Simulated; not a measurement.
# Timings for Mo24HS48: PBE, HSE06 and more

The system is a supercell of composition Mo24HS48. A run at the HSE06 level (73 atoms, 1×1×1 shifted k mesh) needed 90 s, on one NVIDIA H100 GPU and 4 threads of an AMD EPYC 7R13 (Zen 3), building on an earlier run. Every run below took under five minutes.

Cell: 73 atoms, edges of 10.816, 10.816 and 12.083 Å, angles of 90°, 90° and 120°, 16.77 Å³ per atom. Single points with forces, run with an electronic-structure code. Settings: spin-polarised; total moment held. Each one ran with one NVIDIA H100 GPU and 4 threads of an AMD EPYC 7R13 (Zen 3).
- PBE (plane waves to 420 eV with PAW (an earlier set); 2×2×2 shifted mesh; started from an earlier run; also populations, field gradients and analysis of states): 26 s; gap 0.22 eV, largest force 0.079 eV/Å, net moment 1.00 μB
- r²SCAN (plane waves to 500 eV with PAW (an earlier set); 1×1×1 shifted mesh): 16 s; gap 0.62 eV, largest force 0.339 eV/Å, net moment 1.00 μB
- HSE06 (plane waves to 420 eV with PAW (an earlier set); 1×1×1 shifted mesh; started from an earlier run; also populations, field gradients and analysis of states): 90 s; largest force 0.580 eV/Å

No ratio to PBE is drawn for r²SCAN or HSE06, since the runs differ in settings. At one k point in this cell, the results of HSE06 may be off.

Each time is the wall time of a single run on a shared host, where other jobs can slow it. Other jobs may have used the GPU too. The program was a development build of December 2026, and later builds may differ in speed. With spin, its times can include a search for a lower state. Gaps lie between the cell's highest filled and lowest empty level on the k mesh. The results hold for the settings shown, and need not be converged.
